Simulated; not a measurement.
# C2H6InN: results and run times by method

C2H6InN has 10 atoms, and is taken here as neutral and with spin multiplicity 1. A run at the CCSD(T)/def2-TZVPP level (227 basis functions) needed 35 s, on 4 threads of an AMD EPYC 9R45 (Zen 5). Every run below took under a minute.

Neighbour distances include: C–N 1.36 Å, C–C 1.35 Å, In–H 1.88 Å, N–H 1.00 to 1.01 Å. No bond of normal length joins C2H5N and InH, which come within 2.14 Å. Single points, computed with an electronic-structure code. Settings: core potential. Each run used 4 threads of an AMD EPYC 9R45 (Zen 5).

| Method | Basis | Energy (hartree) | Correlation energy (hartree) | HOMO–LUMO gap (eV) | Dipole (D) | Wall time | Notes |
| --- | --- | --- | --- | --- | --- | --- | --- |
| LDA | def2-TZVPP (227 functions) | −323.21159 | – | 2.39 | – | 0.55 s |  |
| BLYP-D4 | def2-TZVPP (227 functions) | −324.65397 | – | 2.44 | – | 0.75 s |  |
| B97M-V | def2-TZVPP (227 functions) | −324.72825 | – | 2.59 | – | 2.6 s |  |
| r²SCAN-D4 | def2-TZVPP (227 functions) | −324.72074 | – | 2.86 | 2.28 | 1.6 s | also forces |
| HF | def2-mTZVP (111 functions) | −322.87789 | – | – | 2.27 | 0.50 s | also forces |
| BHLYP-D4 | def2-TZVPP (227 functions) | −324.57667 | – | 5.45 | – | 1.1 s |  |
| HSE06-D4 | def2-TZVPP (227 functions) | −324.56367 | – | 3.28 | – | 1.1 s |  |
| PBE0-D4 | def2-TZVPP (227 functions) | −324.57330 | – | 4.02 | – | 1.0 s |  |
| B2PLYP | def2-TZVPP (227 functions) | −324.39702 | – | – | – | 2.0 s | 7 frozen orbitals |
| MP2 | def2-QZVPP (433 functions) | −323.97172 | −1.06115 | – | – | 9.0 s | 7 frozen orbitals |
| RPA@PBE | def2-TZVPP (227 functions) | −324.16365 | −1.31074 | – | – | 2.4 s | 7 frozen orbitals |
| CCSD(T) | def2-TZVPP (227 functions) | −323.79554 | −0.89227 | – | – | 35 s | 7 frozen orbitals |

At the same numerical settings on the same kind of machine, B2PLYP/def2-TZVPP took about 0.75 times as long as B97M-V/def2-TZVPP, RPA@PBE/def2-TZVPP about as long and CCSD(T)/def2-TZVPP about 13 times. A ratio under one can come from fewer iterations or a quieter host. No ratio to B97M-V/def2-TZVPP is drawn for MP2/def2-QZVPP, since the runs differ in settings.

The CCSD(T)/def2-TZVPP run was launched with `dft run in.yaml --threads 4 --pin off --events-out ev --progress --plain --max-ram 10444MiB`.

Each time is the wall time of a single run on a host shared with other jobs, which makes it rough. The program was a development build of December 2026, and later builds may differ in speed. Unless noted, its times include a search for a lower state from other starts. Results belong to these settings; their convergence is not shown here.
